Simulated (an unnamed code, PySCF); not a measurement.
# C5H12NP: results and run times by method

C5H12NP (SMILES C=PN(CC)CC) has 19 atoms, and is taken here as neutral and with spin multiplicity 1. A run at the CCSD(T)/def2-SVP level (162 basis functions) took 70 s in the unnamed code, on 4 threads of an Arm Neoverse V1.

Neighbour distances include: P–N 1.70 Å, C–P 1.67 Å, C–N 1.46 Å, C–C 1.53 Å. Single points, computed with the unnamed code. Each run used 4 threads of an Arm Neoverse V1.

| Method | Basis | Energy (hartree) | Correlation energy (hartree) | Wall time | Notes |
| --- | --- | --- | --- | --- | --- |
| MP2 | def2-TZVPP (396 functions) | −592.81814 | −1.23158 | 24 s | 11 frozen orbitals |
| CCSD(T) | def2-SVP (162 functions) | −592.31166 | −1.12235 | 70 s | 11 frozen orbitals |

No cost ratio is given, since the runs differ in settings.

Another geometry was used too. Neighbour distances include: P–N 1.68 Å, C–P 1.67 Å, C–N 1.44 to 1.45 Å, C–C 1.53 Å. NMR calculation with field gradients, run with PySCF 2.14.0 (with in-house routines). Settings: pcSseg-1 (186 functions); density fitting; PBE0. Result: mean C shielding 134.5 ppm, mean H shielding 29.03 ppm, HOMO–LUMO gap 5.29 eV.

Another geometry was used too. Neighbour distances include: P–N 1.68 Å, C–P 1.67 Å, C–N 1.45 Å, C–C 1.52 to 1.53 Å. Single point, computed with the unnamed code. Settings: def2-SVP (162 functions); no search from other starts. r²SCAN-D4 took 3.6 s on 4 threads of an Arm Neoverse V1. Result: energy −593.35901 hartree.

The CCSD(T)/def2-SVP run was launched with `dft run input.yaml --threads 4 --pin off --max-ram 7830MiB --events-out events.jsonl --progress --plain --runs-dir runs`.

Each time is the wall time of a single run on a host shared with other jobs, which makes it rough. The unnamed code was a development build of December 2026, and later builds may differ in speed. Unless noted, its times include a search for a lower state from other starts. Results belong to these settings; their convergence is not shown here.
